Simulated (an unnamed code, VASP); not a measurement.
Timings for Hf15BiO32: HSE06 and more

The system is a supercell of composition Hf15BiO32. A run at the HSE06 level (48 atoms, 1×1×1 shifted k mesh) needed 48 s in the unnamed code, on one NVIDIA H100 GPU and 4 threads of an AMD EPYC 7R13 (Zen 3).

Cell: 48 atoms, edges of 10.192, 10.353 and 5.271 Å, angles of 90°, 99.6° and 90°, 11.42 Å³ per atom. Single points with forces, populations and analysis of states, computed with the unnamed code. Settings: a 1×1×1 shifted k mesh; spin-polarised; symmetry off. Each run used one NVIDIA H100 GPU and 4 threads of an AMD EPYC 7R13 (Zen 3).

Method  Basis        Gap (eV)  Largest force (eV/Å)  Net moment (μB)  Wall time
r²SCAN  PAW, 500 eV  0.48      0.194                 1.00             11 s
HSE06   PAW, 420 eV  1.21      0.415                 1.00             48 s

No cost ratio is given, since the runs differ in settings. At one k point in this cell, the results of HSE06 may be off.

The cell is the same as above. Single point with forces, stress and populations, computed with VASP 6.6.1. Settings: plane waves to 520 eV with PAW (Bi_d, Hf_pv, O); a 1×1×1 shifted k mesh; spin-polarised; symmetry off. PBEsol result: gap 0.18 eV, pressure 0.0 GPa, largest force 0.191 eV/Å, net moment 0.74 μB.

The HSE06 run was launched with:
    dft run in.yaml --threads 4 --pin off --max-ram 42750MiB --runs-dir r --events-out ev --progress --plain --backend cuda --devices 0, --max-vram 37GiB

Each time is the wall time of a single run on a host shared with other jobs, which makes it rough. Other jobs may have used the GPU too. The unnamed code was a development build of December 2026, and later builds may differ in speed. With spin, its times can include a search for a lower state. Gaps lie between the cell's highest filled and lowest empty level on the k mesh. The 1×1×1 mesh is coarse, and a denser one would cost more. Results belong to these settings; their convergence is not shown here.
